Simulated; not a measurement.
How long does CCSD(T) take for MgNH?

MgNH has 3 atoms, and is taken here as neutral and with spin multiplicity 1. A run at the CCSD(T)/def2-QZVPP level (150 basis functions) finished in 50 s, on 1 thread of an Arm Neoverse V1. Every run below took under five minutes.

Neighbour distances: Mg–N 1.85 Å, N–H 1.03 Å. The geometry need not be a minimum. Single points, computed with an electronic-structure code.

Method         Basis                       Energy (hartree)  Correlation energy (hartree)  Wall time  Hardware                         Notes
PBE            cc-pVTZ (78 functions)      −255.17283        –                             61 s       1 thread, AMD EPYC               unrestricted
revPBE         cc-pVTZ (78 functions)      −255.30330        –                             57 s       1 thread, AMD EPYC               unrestricted
r²SCAN         cc-pVTZ (78 functions)      −255.30435        –                             1.8 min    1 thread, AMD EPYC               unrestricted
HF             cc-pVTZ (78 functions)      −254.60472        –                             20 s       1 thread, AMD EPYC               unrestricted
B3LYP          cc-pVTZ (78 functions)      −255.38227        –                             55 s       1 thread, AMD EPYC               unrestricted
PBE0           cc-pVTZ (78 functions)      −255.18743        –                             38 s       1 thread, AMD EPYC               unrestricted
ωB97M-V        cc-pVTZ (78 functions)      −255.31960        –                             2.1 min    1 thread, AMD EPYC               unrestricted
B2PLYP         cc-pVTZ (78 functions)      −255.20110        –                             43 s       1 thread, AMD EPYC               6 frozen orbitals; unrestricted
MP2            aug-cc-pVDZ (59 functions)  −254.76399        −0.25207                      0.99 s     1 thread, Arm Neoverse V2        no frozen orbitals; also forces
RPA@PBE        cc-pVTZ (78 functions)      −254.94794        −0.41912                      84 s       1 thread, AMD EPYC               6 frozen orbitals; unrestricted
MRCISD+Q(2,2)  6-31G (24 functions)        −254.64889        –                             0.54 s     1 thread, AMD EPYC 7B13 (Zen 3)  frozen core
CCSD(T)        def2-QZVPP (150 functions)  −254.85104        −0.31466                      50 s       1 thread, Arm Neoverse V1        6 frozen orbitals
CCSDT          6-31++G** (48 functions)    −254.75214        −0.26087                      10 s       1 thread, Arm Neoverse V1        6 frozen orbitals
full CI        6-31G (24 functions)        −254.65342        –                             26 s       1 thread, AMD EPYC 7B13 (Zen 3)  6 frozen orbitals

No ratio to PBE/cc-pVTZ is drawn for the higher levels, because of different hardware or settings or searches for a lower state. ⟨S²⟩ of the unrestricted determinant reaches 1.01, against 0.00 for a pure spin state. The T1 diagnostic reaches 0.050, so coupled cluster is less dependable here than usual. A busy host probably lengthened several of these runs.

The CCSD(T)/def2-QZVPP run was launched with:
    dft run in.yaml --threads 1 --pin off --events-out ev --progress --plain --max-ram 2393MiB

Times are wall-clock times, each measured once on a host shared with other jobs, which makes it rough. The times of the program are those of a development build of December 2026. Unless noted, its times include a search for a lower state from other starts. Results belong to these settings; their convergence is not shown here.
